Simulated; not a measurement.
# What PBE and CCSD(T) cost for CH3BOSi

CH3BOSi has 7 atoms, and is taken here as neutral and with spin multiplicity 1. A run at the CCSD(T)/def2-TZVPP level (177 basis functions) finished in 39 s, on 2 threads of an Arm Neoverse V1.

Neighbour distances include: Si–O 1.65 Å, Si–C 1.70 Å, B–Si 2.06 Å, B–O 1.46 Å. Single points, run with an electronic-structure code. Settings: def2-TZVPP (177 functions). Each one ran with 2 threads of an Arm Neoverse V1.
- PBE-D4: 1.8 s; energy −429.21793 hartree
- r²SCAN-D4: 3.8 s; energy −429.43368 hartree
- B3LYP-D4: 3.9 s; energy −429.56858 hartree
- PBE0-D4: 3.8 s; energy −429.25215 hartree, HOMO–LUMO gap 4.74 eV
- ωB97M-V: 9.5 s; energy −429.46781 hartree
- CCSD(T) (8 frozen orbitals): 39 s; energy −428.80304 hartree, correlation energy −0.64995 hartree

At the same numerical settings on the same kind of machine, r²SCAN-D4 took about 2.1 times as long as PBE-D4, ωB97M-V about 5.3 times and CCSD(T) about 22 times.

The CCSD(T) run was launched with `dft run in.yaml --threads 2 --pin off --events-out ev --progress --plain --max-ram 4352MiB`.

Each time is the wall time of a single run on a shared host, where other jobs can slow it. The program was a development build of December 2026, and later builds may differ in speed. Unless noted, its times include a search for a lower state from other starts. Results belong to these settings; their convergence is not shown here.
